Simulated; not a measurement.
# Timings for Bi2N4Te: PBEsol and r²SCAN

The system is a crystal of composition Bi2N4Te. A relaxation of cell and atoms at the r²SCAN+rVV10 level (7 atoms, 6×6×4 k mesh) finished in 3.9 min, on 4 threads of an Arm Neoverse V1. Every run below took under ten minutes.

Starting cell: 7 atoms, space group Pm, edges of 3.899, 4.242 and 8.148 Å, angles of 90°, 97.9° and 90°, 19.07 Å³ per atom. Relaxation of cell and atoms, computed with an electronic-structure code. Settings: plane waves to 500 eV with PAW; a 6×6×4 k mesh; no spin polarisation. r²SCAN+rVV10 took 3.9 min on 4 threads of an Arm Neoverse V1. Result: relaxed volume 18.54 Å³/atom, no gap.

Starting cell: 7 atoms, space group Pm, edges of 5.953, 3.535 and 6.383 Å, angles of 90°, 90.3° and 90°, 19.19 Å³ per atom. Relaxation of cell and atoms, computed with an electronic-structure code. Settings: plane waves to 420 eV with PAW; a 4×6×4 k mesh; no spin polarisation. PBEsol took 5.3 min on 4 threads of an Arm Neoverse V1. Result: relaxed volume 19.07 Å³/atom, no gap.

The r²SCAN+rVV10 run was launched with `dft run input.yaml --threads 4 --pin off --max-ram 4608MiB --backend cpu --events-out ev --progress --plain --runs-dir out`.

Each time is the wall time of a single run on a shared host, where other jobs can slow it. The program was a development build of December 2026, and later builds may differ in speed. The results hold for the settings shown, and need not be converged.
